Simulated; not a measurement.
# Timings for InH2SeCl: PBE, CCSD and more

InH2SeCl (SMILES [Cl][InH][SeH]) has 5 atoms, and is taken here as neutral and with spin multiplicity 3, which need not be its ground state. A run at the CCSD/def2-SVPD level (116 basis functions) finished in 7.6 min, on 1 thread of an Arm Neoverse V2. Every run below took under ten minutes.

Neighbour distances: In–Se 2.48 Å, In–Cl 2.33 Å, In–H 1.70 Å, Se–H 1.47 Å. Single points, run with an electronic-structure code. Settings: def2-SVPD (116 functions); unrestricted; core potential. Hardware for each run: 1 thread of an Arm Neoverse V2.
- PBE: 86 s; energy −3052.02550 hartree
- revPBE: 84 s; energy −3052.34315 hartree
- HF: 83 s; energy −3049.21672 hartree
- MP2 (18 frozen orbitals): 78 s; energy −3049.67398 hartree, correlation energy −0.45726 hartree
- CCSD (18 frozen orbitals): 7.6 min; energy −3049.70779 hartree, correlation energy −0.49107 hartree

No ratio to PBE is drawn for MP2 or CCSD, since the runs differ in settings. MP2 gives 93 % of the correlation energy of CCSD.

The CCSD run was launched with `dft run molecule.yaml --threads 1 --pin off --max-ram 2610MiB --events-out events.jsonl --progress --plain --runs-dir runs`.

Times are wall-clock times, each measured once on a host shared with other jobs, which makes it rough. The program was a development build of December 2026, and later builds may differ in speed. Unless noted, its times include a search for a lower state from other starts. Results belong to these settings; their convergence is not shown here.
